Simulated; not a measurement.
Al16O24Cl at 3 levels of theory: results, times and hardware

The system is a supercell of composition Al16O24Cl with a charge of −1 per cell. A run at the HSE06 level (41 atoms, 1×1×1 shifted k mesh) needed 7.7 s, on one NVIDIA H100 GPU and 2 threads of an AMD EPYC 7R13 (Zen 3), building on an earlier run. Every run below took under ten seconds.

Cell: 41 atoms, edges of 5.181, 10.361 and 10.361 Å, angles of 55.3°, 8.54 Å³ per atom. Single points with forces, run with an electronic-structure code. Settings: a 1×1×1 shifted k mesh; no spin polarisation. Each run used one NVIDIA H100 GPU and 2 threads of an AMD EPYC 7R13 (Zen 3).

Method  Basis                         Gap (eV)  Largest force (eV/Å)  Wall time  Notes
PBE     PAW (an earlier set), 550 eV  5.21      0.009                 2.2 s
r²SCAN  PAW (an earlier set), 500 eV  6.02      0.164                 2.3 s
HSE06   PAW (an earlier set), 420 eV  6.99      0.206                 7.7 s      started from an earlier run; also populations and analysis of states

No ratio to PBE is drawn for r²SCAN or HSE06, since the runs differ in settings.

Times are wall-clock times, each measured once on a host shared with other jobs, which makes it rough. Other jobs may have used the GPU too. The times of the program are those of a development build of December 2026. Gaps lie between the cell's highest filled and lowest empty level on the k mesh. The 1×1×1 mesh is coarse, and a denser one would cost more. Results belong to these settings; their convergence is not shown here.
